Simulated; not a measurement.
# C5H3BClN at 2 levels of theory: results, times and hardware

C5H3BClN (SMILES N#CC1=CBC(Cl)=C1) has 11 atoms, and is taken here as neutral and with spin multiplicity 1. A run at the r²SCAN-D4/def2-SVP level (131 basis functions) finished in 1.4 s, on 2 threads of an Intel Xeon 6975P-C (Granite Rapids). Every run below took under ten seconds.

Neighbour distances include: C–Cl 1.71 Å, C–N 1.15 Å, C–C 1.34 to 1.49 Å, B–C 1.56 to 1.59 Å. Single points, computed with an electronic-structure code. Each one ran with 2 threads of an Intel Xeon 6975P-C (Granite Rapids).
- r²SCAN-D4 (def2-SVP, 131 functions; no search from other starts): 1.4 s; energy −731.51758 hartree, HOMO–LUMO gap 1.45 eV
- HF (STO-3G, 47 functions): 0.20 s; energy −721.37111 hartree

No cost ratio is given, since the runs differ in settings.

The r²SCAN-D4/def2-SVP run was launched with `dft run input.yaml --threads 2 --pin off --max-ram 5220MiB --events-out events.jsonl --progress --plain --runs-dir runs`.

Each time is the wall time of a single run on a host shared with other jobs, which makes it rough. The program was a development build of December 2026, and later builds may differ in speed. Unless noted, its times include a search for a lower state from other starts. The results hold for the settings shown, and need not be converged.
